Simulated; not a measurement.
# How long does r²SCAN take for Be3V?

The system is a crystal of composition Be3V. A run at the r²SCAN level (4 atoms, 14×14×14 k mesh) needed 70 s, on 1 thread of an AMD EPYC 7B13 (Zen 3). Every run below took under five minutes.

Cell: 4 atoms, space group Pm-3m, edges of 3.363 Å, angles of 90°, 9.50 Å³ per atom. Single points with forces, stress, bands on a path, DOS, Bader charges and populations, computed with an electronic-structure code. Settings: a 14×14×14 k mesh; no spin polarisation. Each run used 1 thread of an AMD EPYC 7B13 (Zen 3).
- PBE (plane waves to 420 eV with PAW; also fields on a grid): 41 s; no gap, pressure 0.0 GPa
- PBEsol (plane waves to 420 eV with PAW): 44 s; no gap, pressure −2.9 GPa
- r²SCAN (plane waves to 500 eV with PAW): 70 s; no gap, pressure −0.9 GPa

No ratio to PBE is drawn for r²SCAN, since the runs differ in settings.

The r²SCAN run was launched with `dft run input.yaml --threads 1 --pin off --max-ram 2560MiB --backend cpu --events-out ev --progress --plain --runs-dir out`.

Times are wall-clock times, each measured once on a host shared with other jobs, which makes it rough. The times of the program are those of a development build of December 2026. The results hold for the settings shown, and need not be converged.
